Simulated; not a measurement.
# What PBE and CCSD(T) cost for Cu2Al2

Cu2Al2 has 4 atoms, and is taken here with a charge of +1 and with spin multiplicity 2. A run at the CCSD(T)/def2-TZVPP level (212 basis functions) finished in 15 min, on 4 threads of an Arm Neoverse V1, building on an earlier run.

Neighbour distances: Cu–Cu 2.39 Å, Cu–Al 2.37 Å, Al–Al 2.53 Å. Single points, run with an electronic-structure code. Settings: unrestricted; no search from other starts. Each one ran with 4 threads of an Arm Neoverse V1.

| Method | Basis | Energy (hartree) | Correlation energy (hartree) | Wall time | Notes |
| --- | --- | --- | --- | --- | --- |
| PBE-D4 | def2-TZVP (164 functions) | −3764.96826 | – | 3.8 s | started from an earlier run |
| r²SCAN-D4 | def2-TZVP (164 functions) | −3765.62374 | – | 12 s | started from an earlier run |
| PBE0-D4 | def2-TZVP (164 functions) | −3764.97946 | – | 8.0 s |  |
| CCSD(T) | def2-TZVPP (212 functions) | −3762.55414 | −1.09746 | 15 min | 28 frozen orbitals; started from an earlier run |

No ratio to PBE-D4/def2-TZVP is drawn for r²SCAN-D4/def2-TZVP, PBE0-D4/def2-TZVP or CCSD(T)/def2-TZVPP, because of different settings or a start from an earlier run. ⟨S²⟩ of the unrestricted determinant reaches 1.53, against 0.75 for a pure spin state. The T1 diagnostic reaches 0.078, so coupled cluster is less dependable here than usual.

The CCSD(T)/def2-TZVPP run was launched with `dft run in.yaml --threads 4 --pin off --events-out ev --progress --plain --max-ram 4787MiB`.

Each time is the wall time of a single run on a host shared with other jobs, which makes it rough. The program was a development build of December 2026, and later builds may differ in speed. Results belong to these settings; their convergence is not shown here.
